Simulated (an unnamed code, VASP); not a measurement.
# Sr4Hf3ZrO12: results and run times by method

The system is a periodic cell of composition Sr4Hf3ZrO12. A run at the HSE06+SOC level (40 atoms, 1×1×1 k mesh) took 14 min in the unnamed code, on 7 threads of an Arm Neoverse V2.

Cell: 40 atoms, space group P-1, edges of 8.148 Å, angles of 90°, 13.52 Å³ per atom. Single point with forces, populations and analysis of states, run with the unnamed code. Settings: plane waves to 420 eV with PAW; a 1×1×1 k mesh; noncollinear spin. HSE06+SOC took 14 min on 7 threads of an Arm Neoverse V2. Result: gap 5.55 eV, largest force 0.146 eV/Å.

The cell is the same as above. Single point with forces, stress and fields on a grid, computed with VASP 6.6.1. Settings: plane waves to 600 eV with PAW (Hf_pv, O, Sr_sv, Zr_sv); a 1×1×1 shifted k mesh; no spin polarisation; symmetry off; PBEsol. Result: gap 4.61 eV, pressure −0.9 GPa, largest force 0.178 eV/Å.

The HSE06+SOC run was launched with `dft run in.yaml --threads 7 --pin off --max-ram 13300MiB --runs-dir r --events-out ev --progress --plain`.

Each time is the wall time of a single run on a host shared with other jobs, which makes it rough. The unnamed code was a development build of December 2026, and later builds may differ in speed. With spin, its times can include a search for a lower state. Gaps are read on the k mesh, which can miss the band edges. The 1×1×1 mesh is coarse, and a denser one would cost more. Results belong to these settings; their convergence is not shown here.
